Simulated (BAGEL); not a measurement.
# How long does B3LYP take for BSiH3F3?

BSiH3F3 (SMILES [BH3-][Si](F)(F)F) has 8 atoms, and is taken here with a charge of −1 and with spin multiplicity 1. A run at the B3LYP/x2c-TZVPall level (179 basis functions) finished in 31 s in BAGEL, on 1 thread of an Arm Neoverse V1. Every run below took under a minute.

Neighbour distances: Si–F 1.65 Å, B–Si 1.94 Å, B–H 1.22 Å. Single points, computed with BAGEL 1.2.2. Each one ran with 1 thread of an Arm Neoverse V1.
- HF (6-311++G(3df,3pd), 257 functions; density fitting with qzvpp-jkfit): 6.3 s; energy −614.04078 hartree, HOMO–LUMO gap 11.82 eV
- B3LYP (x2c-TZVPall, 179 functions; DKH2; density fitting with tzvpp-jkfit; also forces): 31 s; energy −617.00328 hartree

No cost ratio is given, since the runs differ in settings.

The B3LYP/x2c-TZVPall run was launched with `BAGEL_NUM_THREADS=1 BAGEL calc.json > calc.out`.

Times are wall-clock times, each measured once on a shared host, where other jobs can slow it. The results hold for the settings shown, and need not be converged.
